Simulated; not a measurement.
# Timings for C4H7B2N: r²SCAN, CCSD(T) and more

C4H7B2N (SMILES BC1=CB(N)C=C1) has 14 atoms, and is taken here as neutral and with spin multiplicity 1. A run at the CCSD(T)/def2-SVP level (133 basis functions) needed 68 s, on 2 threads of an AMD EPYC (Zen 3).

Neighbour distances include: C–C 1.35 to 1.51 Å, B–N 1.39 Å, B–C 1.54 to 1.60 Å, N–H 1.01 Å. Single points, run with an electronic-structure code. Hardware for each run: 2 threads of an AMD EPYC (Zen 3).

| Method | Basis | Energy (hartree) | Correlation energy (hartree) | Wall time | Notes |
| --- | --- | --- | --- | --- | --- |
| MP2 | def2-TZVPP (315 functions) | −260.48432 | −1.02549 | 31 s | 7 frozen orbitals |
| CCSD(T) | def2-SVP (133 functions) | −260.11277 | −0.93926 | 68 s | 7 frozen orbitals |

No cost ratio is given, since the runs differ in settings.

Another geometry was used too. Neighbour distances include: C–C 1.34 to 1.49 Å, B–N 1.38 Å, B–C 1.54 to 1.58 Å, N–H 1.01 Å. Single point, run with an electronic-structure code. Settings: def2-SVP (133 functions); no search from other starts. r²SCAN-D4 took 4.8 s on 2 threads of an AMD EPYC (Zen 3). Result: energy −260.72060 hartree, HOMO–LUMO gap 2.28 eV.

The CCSD(T)/def2-SVP run was launched with `dft run input.yaml --threads 2 --pin off --max-ram 5220MiB --events-out events.jsonl --progress --plain --runs-dir runs`.

Times are wall-clock times, each measured once on a host shared with other jobs, which makes it rough. The times of the program are those of a development build of December 2026. Unless noted, its times include a search for a lower state from other starts. The results hold for the settings shown, and need not be converged.
